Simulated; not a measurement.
C27H24N2: results and run times by method

C27H24N2 has 53 atoms, and is taken here with a charge of −1 and with spin multiplicity 2. A run at the PBE0-D4/def2-TZVP level (1043 basis functions) needed 16 s, on one NVIDIA H100 GPU and 2 threads of an AMD EPYC 7R13 (Zen 3).

Neighbour distances: C–N 1.18 to 1.45 Å, C–C 1.37 to 1.46 Å, C–H 1.10 to 1.11 Å. Single points, run with an electronic-structure code. Settings: def2-TZVP (1043 functions); unrestricted; no search from other starts; density fitting. Hardware for each run: one NVIDIA H100 GPU and 2 threads of an AMD EPYC 7R13 (Zen 3).

Method   Energy (hartree)  Wall time  Notes
PBE-D4   −1151.83559       12 s       started from an earlier run
PBE0-D4  −1151.90872       16 s

No ratio is drawn from the two times, since the runs differ in settings.

The PBE0-D4 run was launched with:
    dft run in.yaml --threads 2 --pin off --events-out ev --progress --plain --max-ram 32768MiB --backend cuda --devices 0, --max-vram 18GiB

Times are wall-clock times, each measured once on a shared host, where other jobs can slow it. Other jobs may have used the GPU too. The times of the program are those of a development build of December 2026. The results hold for the settings shown, and need not be converged.
